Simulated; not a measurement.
# The cost of calculations on Hf3Ta5Si4

The system is a crystal of composition Hf3Ta5Si4. A relaxation of cell and atoms at the r²SCAN level (12 atoms, 8×6×6 k mesh) took 3.7 min, on 2 threads of an AMD EPYC 9R45 (Zen 5). Every run below took under ten minutes.

Starting cell: 12 atoms, space group Amm2, edges of 5.094, 6.315 and 6.315 Å, angles of 90°, 16.93 Å³ per atom. Relaxation of cell and atoms, run with an electronic-structure code. Settings: plane waves to 500 eV with PAW; an 8×6×6 k mesh; no spin polarisation. r²SCAN took 3.7 min on 2 threads of an AMD EPYC 9R45 (Zen 5). Result: relaxed volume 16.82 Å³/atom, no gap.

Starting cell: 12 atoms, space group Amm2, edges of 5.078, 6.277 and 6.277 Å, angles of 90°, 16.67 Å³ per atom. Relaxation of cell and atoms, computed with an electronic-structure code. Settings: plane waves to 420 eV with PAW; an 8×6×6 k mesh; no spin polarisation. PBEsol took 7.7 min on 2 threads of an Arm Neoverse V2. Result: relaxed volume 16.56 Å³/atom, no gap.

The r²SCAN run was launched with `dft run input.yaml --threads 2 --pin off --max-ram 5120MiB --backend cpu --events-out ev --progress --plain --runs-dir out`.

Times are wall-clock times, each measured once on a host shared with other jobs, which makes it rough. The program was a development build of December 2026, and later builds may differ in speed. Results belong to these settings; their convergence is not shown here.
